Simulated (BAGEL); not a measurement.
# C3H2Cl at 3 levels of theory: results, times and hardware

C3H2Cl has 6 atoms, and is taken here with a charge of −1 and with spin multiplicity 1. A run at the B3LYP/aug-cc-pVDZ level (114 basis functions) needed 8.1 s in BAGEL, on 1 thread of an Arm Neoverse V2. Every run below took under ten seconds.

Neighbour distances: C–Cl 1.79 Å, C–C 1.20 to 1.46 Å, C–H 1.09 Å. Single points, run with BAGEL 1.2.2. Settings: aug-cc-pVDZ (114 functions); density fitting with qzvpp-jkfit. Hardware for each run: 1 thread of an Arm Neoverse V2.

| Method | Energy (hartree) | HOMO–LUMO gap (eV) | Wall time |
| --- | --- | --- | --- |
| HF | −574.18870 | 7.89 | 1.3 s |
| B3LYP | −575.67570 | 3.89 | 8.1 s |
| PBE0 | −575.36203 | 4.25 | 7.8 s |

No ratio to HF is drawn for B3LYP or PBE0, because of a very short run.

The B3LYP run was launched with `BAGEL_NUM_THREADS=1 BAGEL input.json > input.out`.

Each time is the wall time of a single run on a host shared with other jobs, which makes it rough. Results belong to these settings; their convergence is not shown here.
